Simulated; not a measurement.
# How long does r²SCAN take for C3H2N?

C3H2N (SMILES [C+]#[N+][C-]=C) has 6 atoms, and is taken here with a charge of +1 and with spin multiplicity 1. A run at the r²SCAN-D4/def2-SVP level (66 basis functions) needed 1.1 s, on 1 thread of an Intel Xeon Platinum 8259CL (Cascade Lake). Every run below took under ten seconds.

Neighbour distances: C–N 1.19 to 1.26 Å, C–C 1.26 Å, C–H 1.09 Å. Single points, run with an electronic-structure code. Each run used 1 thread of an Intel Xeon Platinum 8259CL (Cascade Lake).

| Method | Basis | Energy (hartree) | Wall time | Notes |
| --- | --- | --- | --- | --- |
| r²SCAN-D4 | def2-SVP (66 functions) | −169.56344 | 1.1 s | no search from other starts |
| HF | STO-3G (22 functions) | −166.69002 | 0.14 s |  |

No ratio is drawn from the two times, since the runs differ in settings.

The r²SCAN-D4/def2-SVP run was launched with `dft run input.yaml --threads 1 --pin off --max-ram 2610MiB --events-out events.jsonl --progress --plain --runs-dir runs`.

Each time is the wall time of a single run on a shared host, where other jobs can slow it. The program was a development build of December 2026, and later builds may differ in speed. Unless noted, its times include a search for a lower state from other starts. The results hold for the settings shown, and need not be converged.
